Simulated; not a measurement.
# Timings for CClF2GeN: BLYP, CCSD(T) and more

CClF2GeN (SMILES N#[C][Ge]([F])([F])[Cl]) has 6 atoms, and is taken here as neutral and with spin multiplicity 1. A run at the CCSD(T)/def2-TZVPP level (214 basis functions) took 38 s, on 4 threads of an Intel Xeon 6975P-C (Granite Rapids). Every run below took under a minute.

Neighbour distances: Ge–Cl 2.09 Å, Ge–F 1.70 Å, Ge–C 1.90 Å, C–N 1.15 Å. Single points, computed with an electronic-structure code. Each one ran with 4 threads of an Intel Xeon 6975P-C (Granite Rapids).

| Method | Basis | Energy (hartree) | Correlation energy (hartree) | HOMO–LUMO gap (eV) | Dipole (D) | Wall time | Notes |
| --- | --- | --- | --- | --- | --- | --- | --- |
| BLYP-D4 | def2-TZVPP (214 functions) | −2830.02936 | – | 6.37 | – | 0.90 s |  |
| revPBE-D4 | def2-TZVPP (214 functions) | −2829.66566 | – | 6.53 | – | 0.90 s |  |
| B97M-V | def2-TZVPP (214 functions) | −2829.40688 | – | 7.26 | – | 2.5 s |  |
| r²SCAN-D4 | def2-TZVPP (214 functions) | −2829.82416 | – | 7.10 | 1.78 | 1.9 s | also forces |
| CAM-B3LYP-D4 | def2-TZVPP (214 functions) | −2830.04684 | – | 11.53 | – | 1.8 s |  |
| HSE06-D4 | def2-TZVPP (214 functions) | −2829.26364 | – | 8.22 | – | 2.0 s |  |
| PBE0-D4 | def2-TZVPP (214 functions) | −2829.28299 | – | 9.01 | – | 1.5 s |  |
| B2PLYP | def2-TZVPP (214 functions) | −2829.33129 | – | – | – | 2.5 s | 18 frozen orbitals |
| MP2 | def2-QZVPP (387 functions) | −2827.99780 | −1.60709 | – | – | 9.5 s | 18 frozen orbitals |
| RPA@PBE | def2-TZVPP (214 functions) | −2828.12284 | −1.89013 | – | – | 2.2 s | 18 frozen orbitals |
| CCSD(T) | def2-TZVPP (214 functions) | −2827.63664 | −1.31382 | – | – | 38 s | 18 frozen orbitals |

At the same numerical settings on the same kind of machine, B2PLYP/def2-TZVPP took about as long as B97M-V/def2-TZVPP, RPA@PBE/def2-TZVPP about 0.90 times as long and CCSD(T)/def2-TZVPP about 16 times as long. A ratio under one can come from fewer iterations or a quieter host. No ratio to B97M-V/def2-TZVPP is drawn for MP2/def2-QZVPP, since the runs differ in settings.

The CCSD(T)/def2-TZVPP run was launched with `dft run in.yaml --threads 4 --pin off --events-out ev --progress --plain --max-ram 10444MiB`.

Each time is the wall time of a single run on a shared host, where other jobs can slow it. The times of the program are those of a development build of December 2026. Unless noted, its times include a search for a lower state from other starts. Results belong to these settings; their convergence is not shown here.
